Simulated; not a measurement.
# GaH4SOF at 3 levels of theory: results, times and hardware

GaH4SOF (SMILES [F][GaH2-][OH+]S) has 8 atoms, and is taken here as neutral and with spin multiplicity 1. A run at the CCSD(T)/def2-SVP level (98 basis functions) took 12 s, on 2 threads of an Intel Xeon at 2.5 GHz (Skylake/Cascade Lake). Every run below took under a minute.

Neighbour distances include: Ga–F 1.82 Å, Ga–O 2.18 Å, S–O 1.71 Å, Ga–H 1.55 to 1.56 Å. Single points, run with an electronic-structure code. Hardware for each run: 2 threads of an Intel Xeon at 2.5 GHz (Skylake/Cascade Lake).

| Method | Basis | Energy (hartree) | Correlation energy (hartree) | Wall time | Notes |
| --- | --- | --- | --- | --- | --- |
| MP2 | def2-TZVPP (208 functions) | −2498.43322 | −0.91904 | 9.9 s | 16 frozen orbitals |
| CCSD(T) | def2-SVP (98 functions) | −2497.68026 | −0.77943 | 12 s | 16 frozen orbitals |

No ratio is drawn from the two times, since the runs differ in settings.

Another geometry was used too. Neighbour distances include: Ga–F 1.76 Å, Ga–O 2.19 Å, S–O 1.70 Å, Ga–H 1.53 to 1.54 Å. Single point, computed with an electronic-structure code. Settings: def2-SVP (98 functions); no search from other starts. r²SCAN-D4 took 3.9 s on 2 threads of an Intel Xeon at 2.5 GHz (Skylake/Cascade Lake). Result: energy −2499.89799 hartree.

The CCSD(T)/def2-SVP run was launched with `dft run input.yaml --threads 2 --pin off --max-ram 4350MiB --events-out events.jsonl --progress --plain --runs-dir runs`.

Each time is the wall time of a single run on a host shared with other jobs, which makes it rough. The program was a development build of December 2026, and later builds may differ in speed. Unless noted, its times include a search for a lower state from other starts. The results hold for the settings shown, and need not be converged.
